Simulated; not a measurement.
# How long does PBE0 take for AlH12SO5?

AlH12SO5 has 19 atoms, and is taken here with a charge of +3 and with spin multiplicity 3, which need not be its ground state. A run at the PBE0-D4/def2-TZVP level (301 basis functions) finished in 96 s, on 4 threads of an Intel Xeon at 2.5 GHz.

Neighbour distances: Al–S 2.48 Å, Al–O 1.95 Å, S–H 1.37 Å, O–H 0.99 Å. Single points, run with an electronic-structure code. Settings: def2-TZVP (301 functions); unrestricted; no search from other starts. Hardware for each run: 4 threads of an Intel Xeon at 2.5 GHz.
- PBE-D4 (started from an earlier run): 37 s; energy −1022.26822 hartree
- r²SCAN-D4 (started from an earlier run): 50 s; energy −1022.74847 hartree
- PBE0-D4: 96 s; energy −1022.32875 hartree

No ratio to PBE-D4 is drawn for r²SCAN-D4 or PBE0-D4, because of different settings or a start from an earlier run.

The PBE0-D4 run was launched with `dft run in.yaml --threads 4 --pin off --events-out ev --progress --plain --max-ram 4787MiB`.

Times are wall-clock times, each measured once on a shared host, where other jobs can slow it. The program was a development build of December 2026, and later builds may differ in speed. The results hold for the settings shown, and need not be converged.
